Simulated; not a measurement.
# La4F12 at 2 levels of theory: results, times and hardware

The system is a slab of composition La4F12. A run at the r²SCAN level (16 atoms, 6×5×1 k mesh) needed 24 s, on 4 threads of an Intel Xeon Platinum 8488C (Sapphire Rapids). Every run below took under five minutes.

Starting cell: 16 atoms, edges of 4.129, 4.129 and 28.412 Å, angles of 90°, 90° and 120°. Relaxation of the atoms, run with an electronic-structure code. Further output: fields on a grid. Settings: plane waves to 420 eV with PAW; a 9×9×1 k mesh; no spin polarisation. PBEsol took 93 s on 4 threads of an Arm Neoverse V2. Result: gap 5.66 eV.

Another structure of this composition: 16 atoms, edges of 4.289, 5.445 and 21.311 Å, angles of 90°. Single point with forces, stress and fields on a grid, computed with an electronic-structure code. Settings: plane waves to 500 eV with PAW; a 6×5×1 k mesh; no spin polarisation. r²SCAN took 24 s on 4 threads of an Intel Xeon Platinum 8488C (Sapphire Rapids). Result: gap 4.29 eV, largest force 2.517 eV/Å.

The forces show that the atoms are well away from equilibrium.

The r²SCAN run was launched with `dft run input.yaml --threads 4 --pin off --max-ram 10240MiB --backend cpu --events-out ev --progress --plain --runs-dir out`.

Times are wall-clock times, each measured once on a shared host, where other jobs can slow it. The program was a development build of December 2026, and later builds may differ in speed. Gaps lie between the cell's highest filled and lowest empty level on the k mesh. The results hold for the settings shown, and need not be converged.
